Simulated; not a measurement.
# C8H18MoO4 at 2 levels of theory: results, times and hardware

C8H18MoO4 has 31 atoms, and is taken here with a charge of +1 and with spin multiplicity 2. A run at the PBE0-D4/def2-SVP level (289 basis functions) needed 59 s, on 4 threads of an Arm Neoverse V1.

Neighbour distances: Mo–O 1.71 to 1.87 Å, C–O 1.45 Å, C–C 1.53 Å, C–H 1.11 Å. Single points, computed with an electronic-structure code. Settings: def2-SVP (289 functions); unrestricted; no search from other starts; core potential. Each run used 4 threads of an Arm Neoverse V1.

| Method | Energy (hartree) | Wall time | Notes |
| --- | --- | --- | --- |
| PBE-D4 | −683.51509 | 48 s | started from an earlier run |
| PBE0-D4 | −683.45363 | 59 s |  |

No cost ratio is given, since the runs differ in settings.

The PBE0-D4 run was launched with `dft run in.yaml --threads 4 --pin off --events-out ev --progress --plain --max-ram 6963MiB`.

Times are wall-clock times, each measured once on a shared host, where other jobs can slow it. The program was a development build of December 2026, and later builds may differ in speed. Results belong to these settings; their convergence is not shown here.
